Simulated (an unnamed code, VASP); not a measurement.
# Timings for TiPt: PBE, B3LYP and more

The system is a crystal of composition TiPt. A run at the B3LYP level (2 atoms, 4×4×4 k mesh) needed 24 s in the unnamed code, on one NVIDIA H100 GPU and 2 threads of an AMD EPYC 7R13 (Zen 3).

Cell: 2 atoms, space group Pm-3m, edges of 3.192 Å, angles of 90°, 16.26 Å³ per atom. Single points with forces and stress, run with the unnamed code. Settings: no spin polarisation.

| Method | Basis | k mesh | Gap (eV) | Pressure (GPa) | Wall time | Hardware | Notes |
| --- | --- | --- | --- | --- | --- | --- | --- |
| PBE | PAW, 420 eV | 6×6×6 | none | −2.6 | 0.56 s | 2 threads, Arm Neoverse V2 |  |
| r²SCAN | PAW, 500 eV | 6×6×6 | none | −6.0 | 3.4 s | 2 threads, Arm Neoverse V1 | also bands on a path |
| HF | PAW, 420 eV | 4×4×4 | none | 2.1 | 22 s | 1 × NVIDIA H100 + 2 threads, AMD EPYC 7R13 (Zen 3) |  |
| B3LYP | PAW, 420 eV | 4×4×4 | none | 1.1 | 24 s | 1 × NVIDIA H100 + 2 threads, AMD EPYC 7R13 (Zen 3) | also fields on a grid |
| HSE06 | PAW, 420 eV | 4×4×4 | none | −6.0 | 15 s | 1 × NVIDIA H100 + 2 threads, AMD EPYC 7R13 (Zen 3) | also bands on a path |
| PBEsol0 | PAW, 420 eV | 4×4×4 | none | −10.8 | 14 s | 1 × NVIDIA H100 + 2 threads, AMD EPYC 7R13 (Zen 3) |  |

No ratio to PBE is drawn for the higher levels, since the runs differ in hardware and settings.

The starting cell is the same as above. Relaxations of cell and atoms, run with VASP 6.6.1. Settings: no spin polarisation.

| Method | Basis | k mesh | Relaxed volume (Å³/atom) | Gap (eV) |
| --- | --- | --- | --- | --- |
| PW91 | PAW (Pt, Ti_sv), 600 eV | 8×8×8 | 16.14 | none |
| HSE06 | PAW (Pt, Ti_sv), 500 eV | 4×4×4 | 15.77 | none |

Starting cell: 2 atoms, space group Pm-3m, edges of 3.157 Å, angles of 90°, 15.73 Å³ per atom. Relaxation of cell and atoms, computed with the unnamed code. Settings: plane waves to 500 eV with PAW; a 14×14×14 k mesh; no spin polarisation. r²SCAN took 25 s on 1 thread of an Intel Xeon Platinum 8488C (Sapphire Rapids). Result: relaxed volume 15.79 Å³/atom, no gap.

The r²SCAN (relaxation) run was launched with `dft run input.yaml --threads 1 --pin off --max-ram 2560MiB --backend cpu --events-out ev --progress --plain --runs-dir out`.

Each time is the wall time of a single run on a shared host, where other jobs can slow it. Other jobs may have used the GPU too. The unnamed code was a development build of December 2026, and later builds may differ in speed. The 4×4×4 mesh is coarse, and a denser one would cost more. Results belong to these settings; their convergence is not shown here.
